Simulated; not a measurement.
# The cost of calculations on NiF

NiF has 2 atoms, and is taken here as neutral and with spin multiplicity 4, which need not be its ground state. A run at the RPA@PBE/def2-TZVPP level (95 basis functions) finished in 16 s, on one NVIDIA H100 GPU and 2 threads of an AMD EPYC 7R13 (Zen 3).

Neighbour distances: Ni–F 1.77 Å. Single points, computed with an electronic-structure code. Settings: def2-TZVPP (95 functions); unrestricted.

| Method | Energy (hartree) | Correlation energy (hartree) | Wall time | Hardware | Notes |
| --- | --- | --- | --- | --- | --- |
| PBE | −1607.84146 | – | 13 s | 1 × NVIDIA H100 + 2 threads, AMD EPYC 7R13 (Zen 3) |  |
| r²SCAN | −1608.12945 | – | 14 s | 1 × NVIDIA H100 + 2 threads, AMD EPYC 7R13 (Zen 3) |  |
| HF | −1606.36071 | – | 11 s | 1 thread, AMD EPYC 7R13 (Zen 3) |  |
| B3LYP | −1608.22428 | – | 9.0 s | 1 × NVIDIA H100 + 2 threads, AMD EPYC 7R13 (Zen 3) |  |
| PBE0 | −1607.84598 | – | 11 s | 1 × NVIDIA H100 + 2 threads, AMD EPYC 7R13 (Zen 3) |  |
| ωB97M-V | −1608.06637 | – | 15 s | 1 × NVIDIA H100 + 2 threads, AMD EPYC 7R13 (Zen 3) |  |
| B2PLYP | −1607.84048 | – | 28 s | 1 × NVIDIA H100 + 2 threads, AMD EPYC 7R13 (Zen 3) | 10 frozen orbitals |
| RPA@PBE | −1607.14491 | −0.90520 | 16 s | 1 × NVIDIA H100 + 2 threads, AMD EPYC 7R13 (Zen 3) | 10 frozen orbitals |

No ratio to PBE is drawn for the higher levels, because of searches for a lower state.

Neighbour distances at the start: Ni–F 1.73 Å. Geometry optimisations, run with an electronic-structure code. Settings: x2c-TZVPPall (95 functions); unrestricted. Each run used 4 threads of an Arm Neoverse V1.

| Method | Energy (hartree) | Dipole (D) | Wall time |
| --- | --- | --- | --- |
| PBE | −1620.23372 | 1.66 | 21 s |
| r²SCAN | −1620.50099 | 2.12 | 19 s |
| B3LYP | −1620.60307 | 2.41 | 11 s |

No ratio to PBE is drawn for r²SCAN or B3LYP, because of possibly different numbers of steps.

The RPA@PBE/def2-TZVPP run was launched with `dft run in.yaml --threads 2 --pin off --events-out ev --progress --plain --max-ram 24576MiB --backend cuda --devices 0, --max-vram 18GiB`.

Times are wall-clock times, each measured once on a shared host, where other jobs can slow it. Other jobs may have used the GPU too. The program was a development build of December 2026, and later builds may differ in speed. Unless noted, its times include a search for a lower state from other starts. The results hold for the settings shown, and need not be converged.
